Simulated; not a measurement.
What HF and r²SCAN cost for GaAlSiH5OF

GaAlSiH5OF has 10 atoms, and is taken here as neutral and with spin multiplicity 1. A run at the r²SCAN-D4/def2-SVP level (121 basis functions) took 3.3 s, on 2 threads of an Intel Xeon Platinum 8375C (Ice Lake).

Neighbour distances include: Ga–O 2.13 Å, Al–Si 2.41 Å, Al–F 1.77 Å, Al–O 1.83 Å. Single points, computed with an electronic-structure code. Each run used 2 threads of an Intel Xeon Platinum 8375C (Ice Lake).

Method     Basis                     Energy (hartree)  HOMO–LUMO gap (eV)  Wall time  Notes
r²SCAN-D4  def2-SVP (121 functions)  −2634.30195       3.71                3.3 s      no search from other starts
HF         STO-3G (51 functions)     −2600.35936       –                   3.3 s

No ratio is drawn from the two times, since the runs differ in settings.

The r²SCAN-D4/def2-SVP run was launched with:
    dft run input.yaml --threads 2 --pin off --max-ram 4350MiB --events-out events.jsonl --progress --plain --runs-dir runs

Each time is the wall time of a single run on a shared host, where other jobs can slow it. The times of the program are those of a development build of December 2026. Unless noted, its times include a search for a lower state from other starts. Results belong to these settings; their convergence is not shown here.
